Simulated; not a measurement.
# Re3 at 9 levels of theory: results, times and hardware

Re3 has 3 atoms, and is taken here with a charge of +1 and with spin multiplicity 1. A run at the RPA@PBE/def2-TZVP level (120 basis functions) needed 18 s, on 4 threads of an Intel Xeon at 2.5 GHz, building on an earlier run. Every run below took under a minute.

Neighbour distances: Re–Re 2.24 Å. Single points, run with an electronic-structure code. Settings: def2-TZVP (120 functions); core potential; started from an earlier run. Hardware for each run: 4 threads of an Intel Xeon at 2.5 GHz.

| Method | Energy (hartree) | Correlation energy (hartree) | HOMO–LUMO gap (eV) | Wall time | Notes |
| --- | --- | --- | --- | --- | --- |
| PBE-D4 | −234.62449 | – | 0.05 | 3.8 s | no search from other starts |
| revPBE-D4 | −234.72905 | – | 0.06 | 4.0 s | no search from other starts |
| r²SCAN-D4 | −234.55605 | – | 0.32 | 6.0 s | no search from other starts |
| B3LYP-D4 | −234.51062 | – | 1.62 | 3.8 s | no search from other starts |
| HSE06-D4 | −234.38956 | – | 1.24 | 3.1 s | no search from other starts |
| PBE0-D4 | −234.38717 | – | 2.02 | 8.0 s | also forces |
| B2PLYP | −234.08943 | – | – | 7.5 s | no frozen orbitals; no search from other starts |
| MP2 | −233.38856 | −1.42322 | – | 39 s | no frozen orbitals; no search from other starts |
| RPA@PBE | −233.67973 | −1.80331 | – | 18 s | no frozen orbitals; no search from other starts |

No ratio to PBE-D4 is drawn for the higher levels, because of different settings or a start from an earlier run.

The RPA@PBE run was launched with `dft run in.yaml --threads 4 --pin off --events-out ev --progress --plain --max-ram 3916MiB`.

Times are wall-clock times, each measured once on a host shared with other jobs, which makes it rough. The program was a development build of December 2026, and later builds may differ in speed. Unless noted, its times include a search for a lower state from other starts. The results hold for the settings shown, and need not be converged.
